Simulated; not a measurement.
# What PBE0 and CCSD(T) cost for C2H2FNaZn

C2H2FNaZn has 7 atoms, and is taken here as neutral and with spin multiplicity 1. A run at the CCSD(T)/def2-SVP level (98 basis functions) needed 15 s, on 2 threads of an Arm Neoverse V1.

Neighbour distances include: Na–Zn 3.03 Å, Zn–F 1.90 Å, Zn–C 2.15 to 2.35 Å, Na–F 2.04 Å. Single points, run with an electronic-structure code. Each run used 2 threads of an Arm Neoverse V1.
- PBE0 (def2-TZVPD, 218 functions; also forces): 11 s; energy −2118.47855 hartree, HOMO–LUMO gap 6.04 eV, dipole 5.77 D
- MP2 (def2-TZVPP, 217 functions; 9 frozen orbitals): 6.6 s; energy −2117.65633 hartree, correlation energy −1.58011 hartree
- CCSD(T) (def2-SVP, 98 functions; 9 frozen orbitals): 15 s; energy −2116.41179 hartree, correlation energy −0.84951 hartree

No ratio to PBE0/def2-TZVPD is drawn for MP2/def2-TZVPP or CCSD(T)/def2-SVP, since the runs differ in settings.

The CCSD(T)/def2-SVP run was launched with `dft run input.yaml --threads 2 --pin off --max-ram 4350MiB --events-out events.jsonl --progress --plain --runs-dir runs`.

Times are wall-clock times, each measured once on a host shared with other jobs, which makes it rough. The times of the program are those of a development build of December 2026. Unless noted, its times include a search for a lower state from other starts. Results belong to these settings; their convergence is not shown here.
